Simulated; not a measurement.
Timings for CH4BeSeSi: HF and r²SCAN

CH4BeSeSi has 8 atoms, and is taken here as neutral and with spin multiplicity 1. A run at the r²SCAN-D4/def2-SVP level (93 basis functions) needed 1.9 s, on 2 threads of an Arm Neoverse V1.

Neighbour distances include: Si–Se 2.50 Å, C–Se 1.97 Å, Be–Se 2.19 Å, Si–C 1.89 Å. Single points, computed with an electronic-structure code. Each run used 2 threads of an Arm Neoverse V1.

Method     Basis                    Energy (hartree)  Wall time  Notes
r²SCAN-D4  def2-SVP (93 functions)  −2745.79072       1.9 s      no search from other starts
HF         STO-3G (41 functions)    −2713.35102       0.20 s

No ratio is drawn from the two times, since the runs differ in settings.

The r²SCAN-D4/def2-SVP run was launched with:
    dft run input.yaml --threads 2 --pin off --max-ram 4350MiB --events-out events.jsonl --progress --plain --runs-dir runs

Times are wall-clock times, each measured once on a shared host, where other jobs can slow it. The program was a development build of December 2026, and later builds may differ in speed. Unless noted, its times include a search for a lower state from other starts. The results hold for the settings shown, and need not be converged.
